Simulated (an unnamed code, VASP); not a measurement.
Timings for CdH2: r²SCAN

The system is a crystal of composition CdH2. A relaxation of cell and atoms at the r²SCAN+rVV10 level (6 atoms, 8×8×8 k mesh) took 56 min in VASP, with 1 MPI rank on an AMD EPYC (Zen 5).

Starting cell: 6 atoms, space group I4_1/amd, edges of 6.190 Å, angles of 145°, 145° and 50.3°, 12.95 Å³ per atom. Relaxation of cell and atoms, computed with VASP 6.6.1. Settings: plane waves to 600 eV with PAW (Cd, H); an 8×8×8 k mesh; no spin polarisation. r²SCAN+rVV10 took 56 min with 1 MPI rank on an AMD EPYC (Zen 5). Result: relaxed volume 13.06 Å³/atom, no gap.

The time of r²SCAN+rVV10 includes a first step with PBE, which took 2.0 min.

Starting cell: 6 atoms, space group P1, edges of 6.103, 6.051 and 6.020 Å, angles of 143.6°, 144.7° and 51.5°, 12.66 Å³ per atom. Relaxation of cell and atoms, run with the unnamed code. Settings: plane waves to 420 eV with PAW; a 6×6×6 k mesh; no spin polarisation; PBEsol. Result: relaxed volume 17.37 Å³/atom, gap 2.64 eV.

Each step of the r²SCAN+rVV10 run was launched with:
    mpirun -np 1 vasp_std > vasp.out

Times are wall-clock times, each measured once on a host shared with other jobs, which makes it rough. The unnamed code was a development build of December 2026. Gaps are read on the k mesh, which can miss the band edges. The results hold for the settings shown, and need not be converged.
